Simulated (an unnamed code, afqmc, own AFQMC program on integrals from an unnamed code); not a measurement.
# Timings for CH5AuO: PBE, CCSD(T) and more

CH5AuO has 8 atoms, and is taken here as neutral and with spin multiplicity 1. A run at the CCSD(T)/def2-QZVPP level (352 basis functions) took 28 s in the unnamed code, on one NVIDIA H100 GPU and 1 thread of an AMD EPYC 7R13 (Zen 3).

Neighbour distances: Au–O 2.26 Å, Au–C 2.01 Å, O–H 0.97 Å, C–H 1.10 Å. Single points, computed with the unnamed code. Settings: core potential.

| Method | Basis | Energy (hartree) | Correlation energy (hartree) | Wall time | Hardware | Notes |
| --- | --- | --- | --- | --- | --- | --- |
| PBE | def2-TZVP (132 functions) | −252.04014 | – | 4.1 s | 1 thread, AMD EPYC 7R13 (Zen 3) | unrestricted |
| r²SCAN | def2-TZVP (132 functions) | −252.13357 | – | 8.0 s | 1 thread, AMD EPYC 7R13 (Zen 3) | unrestricted |
| HF | def2-TZVP (132 functions) | −250.47398 | – | 9.0 s | 1 × NVIDIA H100 + 1 thread, AMD EPYC 7R13 (Zen 3) | unrestricted |
| B3LYP | def2-TZVP (132 functions) | −252.19341 | – | 5.5 s | 1 thread, AMD EPYC 7R13 (Zen 3) | unrestricted |
| PBE0 | def2-TZVP (132 functions) | −251.99741 | – | 4.7 s | 1 thread, AMD EPYC 7R13 (Zen 3) | unrestricted |
| ωB97M-V | def2-TZVP (132 functions) | −251.98641 | – | 18 s | 1 thread, AMD EPYC 7R13 (Zen 3) | unrestricted |
| B2PLYP | def2-TZVP (132 functions) | −251.80891 | – | 7.5 s | 1 thread, AMD EPYC 7R13 (Zen 3) | 6 frozen orbitals; unrestricted |
| CCSD(T) | def2-QZVPP (352 functions) | −251.42385 | −0.93812 | 28 s | 1 × NVIDIA H100 + 1 thread, AMD EPYC 7R13 (Zen 3) | 6 frozen orbitals |

No ratio to PBE/def2-TZVP is drawn for the higher levels, because of different hardware or settings or searches for a lower state. A busy host probably lengthened the run of HF/def2-TZVP.

The geometry is the same as above. Single point, computed with afqmc (an in-house AFQMC program). Settings: def2-TZVP (132 functions); 26 correlated electrons; integrals made beforehand. AFQMC/CISD (phaseless, with the CISD trial state; statistical error 0.43 millihartree) result: energy −251.25993 hartree.

Neighbour distances at the start: Au–O 2.33 Å, Au–C 2.04 Å, O–H 0.96 Å, C–H 1.08 to 1.09 Å. Geometry optimisation, computed with the unnamed code. Settings: def2-SVP (85 functions); core potential. PBE0 took 33 s on one NVIDIA H100 GPU and 1 thread of an AMD EPYC 7R13 (Zen 3). Result: energy −251.85282 hartree, dipole 4.54 D.

A busy host probably lengthened the run of PBE0.

The CCSD(T)/def2-QZVPP run was launched with `dft run in.yaml --threads 1 --pin off --events-out ev --progress --plain --max-ram 24576MiB --backend cuda --devices 0, --max-vram 18GiB`.

Each time is the wall time of a single run on a host shared with other jobs, which makes it rough. Other jobs may have used the GPU too. The times of the unnamed code are those of a development build of December 2026. Unless noted, its times include a search for a lower state from other starts. Results belong to these settings; their convergence is not shown here.
